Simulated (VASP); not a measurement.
# Ba (Im-3m) in VASP: a series of runs, part 2 of 2

VASP 6.6.1. Earlier steps stand in the parts before.

**5. Elastic constants, revPBE (volume scaled by 0.96)**

INCAR

```
  PREC = Accurate
  ENCUT = 600
  EDIFF = 1E-8
  ISMEAR = 0
  SIGMA = 0.1
  LREAL = False
  LASPH = True
  NELM = 100
  ALGO = Fast
  ISIF = 3
  LWAVE = False
  LCHARG = False
  GGA = RE
  IBRION = 6
  NFREE = 2
  POTIM = 0.015
  NSW = 1
```

KPOINTS

```
regular mesh
0
Gamma
  6 6 6
```

POSCAR

```
Ba
1.0
   -2.4726242250      2.4726242250      2.4726242250
    2.4726242250     -2.4726242250      2.4726242250
    2.4726242250      2.4726242250     -2.4726242250
Ba
1
Direct
    0.0000000000      0.0000000000      0.0000000000
```

Potentials or basis: VASP PAW PBE potentials, release 64 (Ba_sv).

The run is started by

```
$ cat potpaw_PBE.64/Ba_sv/POTCAR > POTCAR
$ mpirun -np 1 vasp_std > vasp.out
```

OUTCAR:

```text
PREC = Accurate
   ENCUT = 600
   EDIFF = 1E-8
   ISMEAR = 0
   LREAL = False
   LASPH = True
   NELM = 100
   ISIF = 3
   GGA = RE
   IBRION = 6
   NFREE = 2
   POTIM = 0.015
   NSW = 1

 ion  position               nearest neighbor table
   1  0.000  0.000  0.000-

  LATTYP: Found a body centered cubic cell.
 ALAT       =     4.9452484500

  Lattice vectors:

 A1 = (  -2.4726242250,   2.4726242250,   2.4726242250)
 A2 = (   2.4726242250,  -2.4726242250,   2.4726242250)
 A3 = (   2.4726242250,   2.4726242250,  -2.4726242250)

Analysis of symmetry for initial positions (statically):
=====================================================================
 Subroutine PRICEL returns:
 Original cell was already a primitive cell.

 Routine SETGRP: Setting up the symmetry group for a
 body centered cubic supercell.

 Subroutine GETGRP returns: Found 48 space group operations
 (whereof 48 operations were pure point group operations)
 out of a pool of 48 trial point group operations.

The static configuration has the point symmetry O_h .

Analysis of symmetry for dynamics (positions and initial velocities):
=====================================================================
 Subroutine PRICEL returns:
 Original cell was already a primitive cell.

 Routine SETGRP: Setting up the symmetry group for a
 body centered cubic supercell.

 Subroutine GETGRP returns: Found 48 space group operations
 (whereof 48 operations were pure point group operations)
 out of a pool of 48 trial point group operations.

The dynamic configuration has the point symmetry O_h .

 Subroutine INISYM returns: Found 48 space group operations
 (whereof 48 operations are pure point group operations),
 and found     1 'primitive' translations

----------------------------------------------------------------------------------------

                                     Primitive cell

  volume of cell :      60.4692

  direct lattice vectors                    reciprocal lattice vectors
    -2.472624225  2.472624225  2.472624225     0.000000000  0.202214309  0.202214309
     2.472624225 -2.472624225  2.472624225     0.202214309  0.000000000  0.202214309
     2.472624225  2.472624225 -2.472624225     0.202214309  0.202214309  0.000000000

  length of vectors
     4.282710786  4.282710786  4.282710786     0.285974219  0.285974219  0.285974219

  position of ions in fractional coordinates (direct lattice)
     0.000000000  0.000000000  0.000000000

  ion indices of the primitive-cell ions
   primitive index   ion index
                 1           1

----------------------------------------------------------------------------------------

 KPOINTS: regular mesh

Automatic generation of k-mesh.
 Grid dimensions read from file:
 generate k-points for:    6    6    6
[... 112 lines left out ...]

  FORCE on cell =-STRESS in cart. coord.  units (eV):
  Direction    XX          YY          ZZ          XY          YZ          ZX
  --------------------------------------------------------------------------------------
  -------------------------------------------------------------------------------------
  Total        0.4314532      0.4314532      0.4314532      0.0000000     -0.0000000     -0.0000000
  in kB       11.4316759     11.4316759     11.4316759      0.0000000     -0.0000000     -0.0000000
  external PRESSURE =      11.4316759 kB  Pullay stress =       0.0000000 kB
[... 86 lines left out ...]
  FREE ENERGIE OF THE ION-ELECTRON SYSTEM (eV)
  ---------------------------------------------------
  free  energy   TOTEN  =        -1.6835781176 eV

  energy  without entropy=       -1.6743329346  energy(sigma->0) =       -1.67895553

[... ionic steps 4 to 12 ...]

--------------------------------------- Ionic step       13  -------------------------------------------

 number of electron       9.9999999 magnetization

------------------------ aborting loop because EDIFF is reached ----------------------------------------
[... 65 lines left out ...]
--------------------------------------- Ionic step       15  -------------------------------------------

 number of electron      10.0000000 magnetization

 Free energy of the ion-electron system (eV)
  ---------------------------------------------------
  ext. energy  EPLUGINS =         0.00000000
  ---------------------------------------------------
  free energy    TOTEN  =        -1.69065682 eV

  energy without entropy =       -1.68170562  energy(sigma->0) =       -1.68618122

 E-fermi :   1.9017     XC(G=0):  -7.4585

 val. band max:        1.8604992522   @ k =  -0.3333   0.3333   0.3333
 cond. band min:       1.9483445623   @ k =   0.3333   0.1667   0.1667
 fundamental gap:      0.0878453101
 Fermi energy:         1.9016561601

 k-point     1 :       0.0000    0.0000    0.0000
  band No.  band energies     occupation
      1     -26.9822      2.00000
      2     -11.9175      2.00000
      3     -11.9175      2.00000
      4     -11.9175      2.00000
      5      -0.8919      2.00000
      6       3.7723      0.00000
      7       3.7723      0.00000
      8       3.7723      0.00000
      9       5.1945      0.00000
[... 206 lines left out ...]
  FREE ENERGIE OF THE ION-ELECTRON SYSTEM (eV)
  ---------------------------------------------------
  free  energy   TOTEN  =        -1.6906568210 eV

  energy  without entropy=       -1.6817056207  energy(sigma->0) =       -1.68618122

 INTERNAL STRAIN TENSORS FROM STRAINED CELLS
 ============================================

 INTERNAL STRAIN TENSOR FOR ION    1 for displacements in x,y,z  (eV/Angst):
          X           Y           Z          XY          YZ          ZX
  --------------------------------------------------------------------------------
  x     0.00000     0.00000    -0.00000     0.00000    -0.00000     0.00000
  y    -0.00000     0.00000    -0.00000    -0.00000     0.00000     0.00000
  z     0.00000     0.00000     0.00000     0.00000     0.00000     0.00000

 INTERNAL STRAIN TENSORS FROM DISPLACED ATOMS
 ============================================

 INTERNAL STRAIN TENSOR FOR ION    1 for displacements in x,y,z  (eV/Angst):
          X           Y           Z          XY          YZ          ZX
  --------------------------------------------------------------------------------
  x     0.00000     0.00000     0.00000     0.00000     0.00000     0.00000
  y     0.00000     0.00000     0.00000     0.00000     0.00000     0.00000
  z     0.00000     0.00000     0.00000     0.00000     0.00000     0.00000

 Eigenvectors and eigenvalues of the dynamical matrix
 ----------------------------------------------------

   1 f  =    0.000000 THz     0.000000 2PiTHz    0.000000 cm-1     0.000000 meV
             X         Y         Z           dx          dy          dz
      0.000000  0.000000  0.000000     1.000000    0.000000    0.000000

   2 f  =    0.000000 THz     0.000000 2PiTHz    0.000000 cm-1     0.000000 meV
             X         Y         Z           dx          dy          dz
      0.000000  0.000000  0.000000     0.000000    1.000000    0.000000

   3 f  =    0.000000 THz     0.000000 2PiTHz    0.000000 cm-1     0.000000 meV
             X         Y         Z           dx          dy          dz
      0.000000  0.000000  0.000000     0.000000    0.000000    1.000000

--------------------------------------------------------------------------------------------------------

 ELASTIC MODULI CONTR FROM IONIC RELAXATION (kBar)
 Direction    XX          YY          ZZ          XY          YZ          ZX
 --------------------------------------------------------------------------------
 XX           0.0000      0.0000      0.0000      0.0000      0.0000      0.0000
 YY           0.0000      0.0000      0.0000      0.0000      0.0000      0.0000
 ZZ           0.0000      0.0000      0.0000      0.0000      0.0000      0.0000
 XY           0.0000      0.0000      0.0000      0.0000      0.0000      0.0000
 YZ           0.0000      0.0000      0.0000      0.0000      0.0000      0.0000
 ZX           0.0000      0.0000      0.0000      0.0000      0.0000      0.0000
 --------------------------------------------------------------------------------

 TOTAL ELASTIC MODULI (kBar)
 Direction    XX          YY          ZZ          XY          YZ          ZX
 --------------------------------------------------------------------------------
 XX         129.1626     85.3445     85.3445      0.0000     -0.0000      0.0000
 YY          85.3445    129.1626     85.3445      0.0000      0.0000      0.0000
 ZZ          85.3445     85.3445    129.1626      0.0000      0.0000     -0.0000
 XY           0.0000      0.0000      0.0000    102.5721      0.0000     -0.0000
 YZ          -0.0000      0.0000      0.0000      0.0000    102.5721      0.0000
 ZX           0.0000      0.0000     -0.0000     -0.0000      0.0000    102.5721
 --------------------------------------------------------------------------------
```

stdout:

```text
POSCAR found type information on POSCAR Ba
 POSCAR found :  1 types and       1 ions
 scaLAPACK will be used
[... 68 lines left out ...]
 num prob  num prob  num prob  num prob  num prob  num prob  num prob  num prob  num prob RMM:  13    -0.168357807481E+01   -0.17736E-07   -0.12438E-07   558   0.246E-03    0.289E-04
 num prob  num prob  num prob  num prob  num prob  num prob  num prob  num prob  num prob  num prob  num prob  num prob  num prob  num prob RMM:  14    -0.168357811142E+01   -0.36606E-07   -0.46124E-08   476   0.174E-03    0.326E-05
 num prob  num prob  num prob  num prob  num prob  num prob  num prob  num prob  num prob  num prob  num prob RMM:  15    -0.168357810704E+01    0.43835E-08   -0.19090E-08   400   0.900E-04
 Finite differences progress:
 bond charge predicted
 num prob  num prob  num prob  num pr
```

Run time: 5.3 min. Hardware: 1 thread of AMD EPYC 7R13 (Zen 3), shared host; peak memory 0.24 GiB.

What came out:

| Item | Value |
| --- | --- |
| Elastic constants C11, C12, C44 | 14, 10, 10 GPa |
| Voigt bulk modulus | 11 GPa |

Elastic tensor in Voigt notation (GPa, in the Cartesian axes of the cell as first typed):
```
14 10 10  0  0  0
10 14 10  0  0  0
10 10 14  0  0  0
 0  0  0 10  0  0
 0  0  0  0 10  0
 0  0  0  0  0 10
```

Clamped-ion elastic tensor (GPa):
```
14 10 10  0  0  0
10 14 10  0  0  0
10 10 14  0  0  0
 0  0  0 10  0  0
 0  0  0  0 10  0
 0  0  0  0  0 10
```

Pressure term: the cell is under a pressure of 1.1 GPa, the mean of the first three numbers on the first "in kB" line of OUTCAR. By convention, VASP's IBRION = 6 tables give the curvature of the energy in logarithmic strain, while the moduli and stability follow from the slopes of stress against strain. In a stressed cell the two differ by the pressure in the nine constants of the upper-left block (C11, C12, …, C33). So 1.1 GPa was added to those nine, and the others, such as C44, are unchanged. That makes C11 14 GPa in place of 13, and the Voigt bulk modulus 11 GPa in place of 10. The table in the OUTCAR excerpt is as VASP printed it.

Caveat: the cell is under stress, which shifts elastic constants; the PAW data sets were made with another functional, which shifts forces and pressure a little. The run has no spin-orbit coupling, so splittings on Ba are missing.
